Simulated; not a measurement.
# The cost of calculations on C6H12Ga2N2S2

C6H12Ga2N2S2 has 24 atoms, and is taken here with a charge of −1 and with spin multiplicity 2. A run at the PBE0-D4/def2-SVP level (272 basis functions) took 30 s, on 4 threads of an Arm Neoverse V2. Every run below took under a minute.

Neighbour distances include: Ga–N 2.06 Å, Ga–C 1.96 Å, C–S 1.57 Å, C–N 1.22 Å. Single points, computed with an electronic-structure code. Settings: def2-SVP (272 functions); unrestricted; no search from other starts. Hardware for each run: 4 threads of an Arm Neoverse V2.

| Method | Energy (hartree) | Wall time | Notes |
| --- | --- | --- | --- |
| PBE-D4 | −4989.25192 | 17 s | started from an earlier run |
| PBE0-D4 | −4989.42033 | 30 s |  |

No cost ratio is given, since the runs differ in settings. The highest filled level lies above zero in at least one run, where the extra charge is then held only by the finite basis.

The PBE0-D4 run was launched with `dft run in.yaml --threads 4 --pin off --events-out ev --progress --plain --max-ram 6963MiB`.

Times are wall-clock times, each measured once on a host shared with other jobs, which makes it rough. The program was a development build of December 2026, and later builds may differ in speed. Results belong to these settings; their convergence is not shown here.
